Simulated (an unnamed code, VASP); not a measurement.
# The cost of calculations on TiZn2Se4

The system is a crystal of composition TiZn2Se4. A relaxation of cell and atoms at the r²SCAN+rVV10 level (7 atoms, 6×6×6 k mesh) needed 2.0 min in the unnamed code, on 4 threads of an Arm Neoverse V1.

Starting cell: 7 atoms, space group I-4, edges of 6.730 Å, angles of 131.6°, 131.6° and 70.8°, 23.82 Å³ per atom. Relaxation of cell and atoms, run with the unnamed code. Settings: plane waves to 500 eV with PAW; a 6×6×6 k mesh; no spin polarisation. r²SCAN+rVV10 took 2.0 min on 4 threads of an Arm Neoverse V1. Result: relaxed volume 24.22 Å³/atom, gap 1.26 eV.

The cell is the same as at the start above. Single point with forces and stress, computed with VASP 6.6.1. Settings: plane waves to 500 eV with PAW (Se, Ti_sv, Zn); a 6×6×6 k mesh; no spin polarisation; PBEsol, with 1 MPI rank on an AMD EPYC (Zen 5). Result: gap 0.92 eV, pressure 0.2 GPa, largest force 0.027 eV/Å.

The r²SCAN+rVV10 run was launched with `dft run input.yaml --threads 4 --pin off --max-ram 4608MiB --backend cpu --events-out ev --progress --plain --runs-dir out`.

Each time is the wall time of a single run on a shared host, where other jobs can slow it. The unnamed code was a development build of December 2026, and later builds may differ in speed. Gaps are read on the k mesh, which can miss the band edges. Results belong to these settings; their convergence is not shown here.
